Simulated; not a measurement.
# AlSiH5O2 at 6 levels of theory: results, times and hardware

AlSiH5O2 (SMILES [OH][AlH][O][SiH3]) has 9 atoms, and is taken here as neutral and with spin multiplicity 1. A run at the CCSD(T)/def2-SVP level (89 basis functions) finished in 11 s, on 1 thread of an Arm Neoverse N1. Every run below took under a minute.

Neighbour distances include: Si–O 1.65 Å, Al–O 1.70 Å, Si–H 1.49 Å, Al–H 1.56 Å. Single points, computed with an electronic-structure code. Hardware for each run: 1 thread of an Arm Neoverse N1.

| Method | Basis | Energy (hartree) | Correlation energy (hartree) | HOMO–LUMO gap (eV) | Dipole (D) | Wall time | Notes |
| --- | --- | --- | --- | --- | --- | --- | --- |
| PBE0 | def2-TZVPD (211 functions) | −685.20727 | – | 8.01 | 0.86 | 20 s | also forces |
| MP2 | def2-TZVPP (216 functions) | −684.42535 | −0.68223 | – | – | 11 s | 12 frozen orbitals |
| CCSD(T) | def2-SVP (89 functions) | −683.93588 | −0.58160 | – | – | 11 s | 12 frozen orbitals |

No ratio to PBE0/def2-TZVPD is drawn for MP2/def2-TZVPP or CCSD(T)/def2-SVP, since the runs differ in settings.

Neighbour distances at the start include: Si–O 1.68 Å, Al–O 1.78 Å, Si–H 1.46 Å, Al–H 1.56 Å. Geometry optimisations, run with an electronic-structure code. Settings: def2-SVP (89 functions).

| Method | Energy (hartree) | Dipole (D) | Wall time | Hardware |
| --- | --- | --- | --- | --- |
| r²SCAN-D4 | −685.09887 | 1.68 | 28 s | 2 threads, Intel Xeon Platinum 8259CL (Cascade Lake) |
| HF | −683.35441 | 1.63 | 14 s | 1 thread, Arm Neoverse V2 |

No ratio is drawn from the two times, since the runs differ in hardware.

Neighbour distances at the start include: Si–O 1.68 Å, Al–O 1.78 Å, Si–H 1.46 Å, Al–H 1.56 Å. Geometry optimisations, run with an electronic-structure code.

| Method | Basis | Energy (hartree) | Dipole (D) | Wall time | Hardware |
| --- | --- | --- | --- | --- | --- |
| PBE | STO-3G (33 functions) | −676.59926 | 0.53 | 22 s | 1 thread, AMD EPYC 7R43 (Zen 3) |
| PBE0 | def2-SVP (89 functions) | −684.82206 | 1.13 | 12 s | 2 threads, Intel Xeon 6975P-C (Granite Rapids) |

No ratio is drawn from the two times, since the runs differ in hardware and settings.

The CCSD(T)/def2-SVP run was launched with `dft run input.yaml --threads 1 --pin off --max-ram 2610MiB --events-out events.jsonl --progress --plain --runs-dir runs`.

Each time is the wall time of a single run on a host shared with other jobs, which makes it rough. The times of the program are those of a development build of December 2026. Unless noted, its times include a search for a lower state from other starts. The results hold for the settings shown, and need not be converged.
